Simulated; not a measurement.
# What BLYP and RPA@PBE cost for Cd4

Cd4 has 4 atoms, and is taken here with a charge of −1 and with spin multiplicity 2. A run at the RPA@PBE/def2-TZVPD level (160 basis functions) finished in 11 s, on 4 threads of an Arm Neoverse V2, building on an earlier run. Every run below took under a minute.

Neighbour distances: Cd–Cd 3.00 to 3.19 Å. Single points, computed with an electronic-structure code. Settings: def2-TZVPD (160 functions); unrestricted; no search from other starts; core potential; started from an earlier run. Each one ran with 4 threads of an Arm Neoverse V2.

| Method | Energy (hartree) | Correlation energy (hartree) | Wall time | Notes |
| --- | --- | --- | --- | --- |
| BLYP | −671.02696 | – | 3.6 s |  |
| revPBE | −671.37810 | – | 3.9 s |  |
| r²SCAN | −671.39244 | – | 9.5 s |  |
| B3LYP | −671.40555 | – | 9.5 s |  |
| BHLYP | −670.78730 | – | 11 s |  |
| PBE0 | −671.13422 | – | 10 s |  |
| MP2 | −669.55432 | −2.05014 | 16 s | no frozen orbitals |
| RPA@PBE | −670.07024 | −2.63728 | 11 s | no frozen orbitals |

No ratio to BLYP is drawn for the higher levels, because of a start from an earlier run. The highest filled level lies above zero in at least one run, where the extra charge is then held only by the finite basis.

The RPA@PBE run was launched with `dft run in.yaml --threads 4 --pin off --events-out ev --progress --plain --max-ram 3916MiB`.

Times are wall-clock times, each measured once on a shared host, where other jobs can slow it. The times of the program are those of a development build of December 2026. Results belong to these settings; their convergence is not shown here.
